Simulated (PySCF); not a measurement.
# C2H9OPSi at 9 levels of theory: results, times and hardware

C2H9OPSi has 14 atoms, and is taken here as neutral and with spin multiplicity 1. A run at the CCSD(T)/def2-SVP level (123 basis functions) took 89 s in PySCF, on 2 threads of an Intel Xeon Platinum 8259CL (Cascade Lake). Every run below took under five minutes.

Neighbour distances include: P–O 1.65 Å, Si–O 1.64 Å, C–P 1.83 to 1.84 Å, Si–H 1.48 to 1.49 Å. Single points, computed with PySCF 2.14.0. Settings: density fitting. Hardware for each run: 2 threads of an Intel Xeon Platinum 8259CL (Cascade Lake).

| Method | Basis | Energy (hartree) | Correlation energy (hartree) | HOMO–LUMO gap (eV) | Dipole (D) | Wall time | Notes |
| --- | --- | --- | --- | --- | --- | --- | --- |
| PBE-D4 | def2-TZVPP (303 functions) | −787.33601 | – | 4.60 | 1.71 | 41 s |  |
| SVWN5 | def2-TZVPP (303 functions) | −784.10481 | – | 4.45 | 1.78 | 30 s |  |
| r²SCAN-D4 | def2-TZVPP (303 functions) | −787.70104 | – | 5.17 | 1.78 | 68 s |  |
| B3LYP-D4 | def2-TZVPP (303 functions) | −787.90974 | – | 6.29 | 1.72 | 27 s |  |
| PBE0-D4 | def2-TZVPP (303 functions) | −787.41341 | – | 6.66 | 1.79 | 31 s |  |
| ωB97M-V | def2-TZVPP (303 functions) | −787.72006 | – | 10.59 | 1.71 | 2.9 min |  |
| PBE-QIDH | def2-TZVPP (303 functions) | −787.21612 | – | – | – | 31 s | 13 frozen orbitals |
| MP2 | def2-TZVPP (303 functions) | −786.53268 | −0.86983 | – | – | 7.5 s | 13 frozen orbitals |
| CCSD(T) | def2-SVP (123 functions) | −786.02471 | −0.78100 | – | – | 89 s | 13 frozen orbitals |

On like hardware and at like settings, ωB97M-V/def2-TZVPP took about 4.1 times as long as PBE-D4/def2-TZVPP, PBE-QIDH/def2-TZVPP about 0.74 times and MP2/def2-TZVPP about 0.18 times. A ratio under one can come from fewer iterations or a quieter host. No ratio to PBE-D4/def2-TZVPP is drawn for CCSD(T)/def2-SVP, since the runs differ in settings.

The CCSD(T)/def2-SVP run was launched with `python input.py`.

Each time is the wall time of a single run on a shared host, where other jobs can slow it. Results belong to these settings; their convergence is not shown here.
